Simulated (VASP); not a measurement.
# Timings for Lu2Au2Si2: PBE and r²SCAN

The system is a disordered cell of composition Lu2Au2Si2. A run at the r²SCAN level (6 atoms, 4×4×4 shifted k mesh) finished in 12 min in VASP, with 1 MPI rank on an AMD EPYC 7R13 (Zen 3).

Cell: 6 atoms, edges of 5.638, 4.469 and 5.369 Å, angles of 88.4°, 75.7° and 85.6°, 21.78 Å³ per atom. Single point with forces and stress, run with VASP 6.6.1. Settings: plane waves to 580 eV with PAW (Au, Lu, Si); a 4×4×4 shifted k mesh; no spin polarisation. r²SCAN took 12 min with 1 MPI rank on an AMD EPYC 7R13 (Zen 3). Result: no gap, pressure −2.4 GPa, largest force 1.189 eV/Å.

The forces show that the atoms are well away from equilibrium. The time of r²SCAN includes a first step with PBE, which took 3.1 min.

Another structure of this composition: 6 atoms, edges of 4.723, 5.082 and 4.867 Å, angles of 92.5°, 97.6° and 85.6°, 19.23 Å³ per atom. Single point with forces and stress, computed with VASP 6.6.1. Settings: plane waves to 520 eV with PAW (Au, Lu, Si); a 3×3×3 k mesh; no spin polarisation. PBE took 75 s with 1 MPI rank on an AMD EPYC 7R13 (Zen 3). Result: no gap, pressure 22.6 GPa, largest force 2.366 eV/Å.

The forces show that the atoms are well away from equilibrium. A busy host probably lengthened the run of PBE.

Each step of the r²SCAN run was launched with `mpirun -np 1 vasp_std > vasp.out`.

Each time is the wall time of a single run on a host shared with other jobs, which makes it rough. The results hold for the settings shown, and need not be converged.
